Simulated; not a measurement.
# InSiOBrF: results and run times by method

InSiOBrF (SMILES F[Si](Br)[O][In]) has 5 atoms, and is taken here as neutral and with spin multiplicity 2. A run at the CCSD(T)/def2-SVP level (104 basis functions) finished in 49 s, on 2 threads of an Intel Xeon Platinum 8259CL (Cascade Lake).

Neighbour distances: In–O 2.13 Å, Si–Br 2.31 Å, Si–F 1.63 Å, Si–O 1.61 Å. Single points, computed with an electronic-structure code. Settings: unrestricted; core potential. Each run used 2 threads of an Intel Xeon Platinum 8259CL (Cascade Lake).

| Method | Basis | Energy (hartree) | Correlation energy (hartree) | Dipole (D) | Wall time | Notes |
| --- | --- | --- | --- | --- | --- | --- |
| PBE0 | def2-TZVPD (236 functions) | −3228.52791 | – | 3.87 | 24 s | also forces |
| MP2 | def2-TZVPP (202 functions) | −3226.26302 | −1.11898 | – | 21 s | 20 frozen orbitals |
| CCSD(T) | def2-SVP (104 functions) | −3225.25401 | −0.77055 | – | 49 s | 20 frozen orbitals |

No ratio to PBE0/def2-TZVPD is drawn for MP2/def2-TZVPP or CCSD(T)/def2-SVP, since the runs differ in settings.

The CCSD(T)/def2-SVP run was launched with `dft run input.yaml --threads 2 --pin off --max-ram 4350MiB --events-out events.jsonl --progress --plain --runs-dir runs`.

Each time is the wall time of a single run on a shared host, where other jobs can slow it. The program was a development build of December 2026, and later builds may differ in speed. Unless noted, its times include a search for a lower state from other starts. Results belong to these settings; their convergence is not shown here.
